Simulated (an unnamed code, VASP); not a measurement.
# Timings for Si8Cl2: r²SCAN

The system is a slab of composition Si8Cl2. A relaxation of the atoms at the r²SCAN level (10 atoms, 9×9×1 k mesh) needed 64 s in the unnamed code, on 2 threads of an Intel Xeon Platinum 8375C (Ice Lake).

Starting cell: 10 atoms, edges of 3.850, 3.850 and 28.375 Å, angles of 90°, 90° and 120°. Relaxation of the atoms, computed with the unnamed code. Further output: fields on a grid. Settings: plane waves to 500 eV with PAW; a 9×9×1 k mesh; no spin polarisation. r²SCAN took 64 s on 2 threads of an Intel Xeon Platinum 8375C (Ice Lake). Result: gap 1.06 eV.

Another structure of this composition, at the start: 10 atoms, edges of 3.847, 3.847 and 28.367 Å, angles of 90°, 90° and 120°. Relaxation of the atoms, run with VASP 6.6.1. Settings: plane waves to 450 eV with PAW (Cl, Si); a 9×9×1 k mesh; no spin polarisation; PBE. Result: gap 0.87 eV.

The r²SCAN run was launched with `dft run input.yaml --threads 2 --pin off --max-ram 5120MiB --backend cpu --events-out ev --progress --plain --runs-dir out`.

Each time is the wall time of a single run on a shared host, where other jobs can slow it. The unnamed code was a development build of December 2026, and later builds may differ in speed. Gaps lie between the cell's highest filled and lowest empty level on the k mesh. The results hold for the settings shown, and need not be converged.
